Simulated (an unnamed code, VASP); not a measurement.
# Timings for InP: PBE, G₀W₀+BSE@LDA and more

The system is a crystal of composition InP. A run at the G₀W₀+BSE@LDA level (2 atoms, 4×4×4 k mesh) finished in 3.8 min in VASP, with 1 MPI rank on an AMD EPYC 7R13 (Zen 3).

Cell: 2 atoms, space group F-43m, edges of 4.144 Å, angles of 60°, 25.17 Å³ per atom. Single points, computed with VASP 6.6.1. Settings: no spin polarisation.

| Method | Basis | k mesh | Gap (eV) | Lowest direct exciton (eV) | Pressure (GPa) | Correlation energy (eV/atom) | Wall time | Hardware | Notes |
| --- | --- | --- | --- | --- | --- | --- | --- | --- | --- |
| PBE | PAW (In_d, P), 520 eV | 5×5×5 | 0.71 | – | 3.3 | – | 14 s | 1 MPI rank, Intel Xeon 6975P-C (Granite Rapids) | also fields on a grid |
| revPBE | PAW (In_d, P), 520 eV | 5×5×5 | 0.81 | – | 4.6 | – | 21 s | 1 MPI rank, Intel Xeon 6975P-C (Granite Rapids) | also fields on a grid |
| r²SCAN | PAW (In_d, P), 520 eV | 5×5×5 | 1.17 | – | 1.6 | – | 89 s | 1 MPI rank, Intel Xeon 6975P-C (Granite Rapids) |  |
| HF | PAW (In_d, P), 520 eV | 4×4×4 | 7.48 | – | 4.6 | – | 6.9 min | 1 MPI rank, Intel Xeon Platinum 8488C (Sapphire Rapids) |  |
| B3LYP | PAW (In_d, P), 520 eV | 4×4×4 | 1.85 | – | 4.5 | – | 8.7 min | 1 MPI rank, AMD EPYC 7R13 (Zen 3) |  |
| HSE06 | PAW (In_d, P), 520 eV | 6×6×6 | 1.50 | – | 1.3 | – | 78 min | 1 MPI rank, Intel Xeon Platinum 8259CL (Cascade Lake) | also fields on a grid |
| PBE0 | PAW (In_d, P), 520 eV | 5×5×5 | 2.18 | – | 1.1 | – | 8.8 min | 1 MPI rank, Intel Xeon 6975P-C (Granite Rapids) | also fields on a grid |
| PBE0 | PAW (In_d, P), 520 eV | 6×6×6 | 2.14 | – | 1.1 | – | 33 min | 1 MPI rank, AMD EPYC 7R13 (Zen 3) |  |
| RPA@PBE | PAW (In_d_GW, P_GW), 350 eV | 2×2×2 | – | – | – | −12.717 | 34 s | 4 MPI ranks, Intel Xeon Platinum 8488C (Sapphire Rapids) | response to 233 eV, extrapolated; PRECFOCK = Fast |
| G₀W₀@LDA | PAW (In_d_GW, P_GW), 350 eV | 4×4×4 | 1.14 | – | – | – | 3.0 min | 4 MPI ranks, Intel Xeon Platinum 8259CL (Cascade Lake) | 240 bands; screening to 160 eV; PRECFOCK = Fast |
| G₀W₀@PBE | PAW (In_d_GW, P_GW), 520 eV | 5×5×5 | 1.26 | – | – | – | 22 min | 1 MPI rank, Intel Xeon 6975P-C (Granite Rapids) | 310 bands; screening to 260 eV; PRECFOCK = Fast |
| G₀W₀@SCAN | PAW (In_d_GW, P_GW), 350 eV | 4×4×4 | 1.40 | – | – | – | 5.2 min | 4 MPI ranks, Intel Xeon Platinum 8259CL (Cascade Lake) | 240 bands; screening to 160 eV; PRECFOCK = Fast |
| G₀W₀+BSE@LDA | PAW (In_d_GW, P_GW), 450 eV | 4×4×4 | 1.13 | 1.10 | – | – | 3.8 min | 1 MPI rank, AMD EPYC 7R13 (Zen 3) | 131 bands; screening to 150 eV; BSE over 4 filled and 4 empty bands; PRECFOCK = Fast in GW |

No ratio to PBE is drawn for the higher levels, because of different hardware or settings or possibly different loads on the hosts. The gap is 1.47 eV wider with PBE0 (5×5×5 mesh) than with PBE. The 1.14 eV of G₀W₀@LDA is a quasiparticle gap; its starting point has 0.48 eV. The exciton of G₀W₀+BSE@LDA is to be compared with that run's direct quasiparticle gap of 1.13 eV. The times of r²SCAN, HF, B3LYP, HSE06, PBE0 (5×5×5 mesh) and PBE0 (6×6×6 mesh) include a first step with PBE, which took 15 s, 4.3 s, 13 s, 19 s, 5.8 s and 9.9 s. Of the 3.8 min for G₀W₀+BSE@LDA, the GW step itself took 2.9 min and the BSE step took 20 s. A busy host probably lengthened the run of PBE0 (5×5×5 mesh).

The starting cell is the same as above. Relaxations of cell and atoms, computed with the unnamed code. Settings: no spin polarisation.

| Method | Basis | k mesh | Relaxed volume (Å³/atom) | Gap (eV) | Hardware | Notes |
| --- | --- | --- | --- | --- | --- | --- |
| PBE-D4 | PAW, 420 eV | 8×8×8 | 25.56 | 0.63 | 2 threads, Intel Xeon at 2.7 GHz |  |
| r²SCAN-D4 | PAW, 500 eV | 8×8×8 | 25.51 | 1.09 | 2 threads, Intel Xeon at 2.5 GHz (Skylake/Cascade Lake) | also fields on a grid |
| HF | PAW, 420 eV | 4×4×4 | 26.78 | 6.87 | 2 threads, Intel Xeon at 2.7 GHz |  |
| B3LYP | PAW, 420 eV | 4×4×4 | 26.85 | 1.36 | 2 threads, Intel Xeon at 2.7 GHz |  |

No ratio to PBE-D4 is drawn for r²SCAN-D4 or B3LYP, since the runs differ in hardware or settings.

Another cell: 2 atoms, space group F-43m, edges of 4.177 Å, angles of 60°, 25.77 Å³ per atom. Single points, run with the unnamed code.

| Method | Basis | k mesh | Gap (eV) | Pressure (GPa) | Hardware | Notes |
| --- | --- | --- | --- | --- | --- | --- |
| PBE | PAW, 420 eV | 6×6×6 | 0.58 | 1.6 | 4 threads, Arm Neoverse N1 | no spin polarisation; also forces and stress |
| r²SCAN+SOC | fully relativistic PAW, 500 eV | 8×8×8 | 1.00 | −0.1 | 1 × NVIDIA H100 + 2 threads, AMD EPYC 7R13 (Zen 3) | noncollinear spin; also forces, stress and bands on a path |
| HSE06 | PAW, 420 eV | 6×6×6 | 1.36 | −0.2 | 1 × NVIDIA H100 + 2 threads, AMD EPYC 7R13 (Zen 3) | no spin polarisation; also forces, stress, bands on a path and fields on a grid |
| G₀W₀@PBE | PAW, 420 eV | 6×6×6 | 1.02 | – | 1 × NVIDIA H100 + 1 thread, AMD EPYC 7R13 (Zen 3) | 548 empty bands; screening to 260 eV; contour deformation; no spin polarisation |

No ratio to PBE is drawn for r²SCAN+SOC, HSE06 or G₀W₀@PBE, since the runs differ in hardware and settings. The gap is 0.78 eV wider with HSE06 than with PBE. The 1.02 eV of G₀W₀@PBE is a quasiparticle gap; its starting point has 0.58 eV.

Each step of the G₀W₀+BSE@LDA run was launched with `mpirun -np 1 vasp_std > vasp.out`.

Times are wall-clock times, each measured once on a host shared with other jobs, which makes it rough. Gaps are read on the k mesh, which can miss the band edges. The 2×2×2 mesh is coarse, and a denser one would cost more. The results hold for the settings shown, and need not be converged.
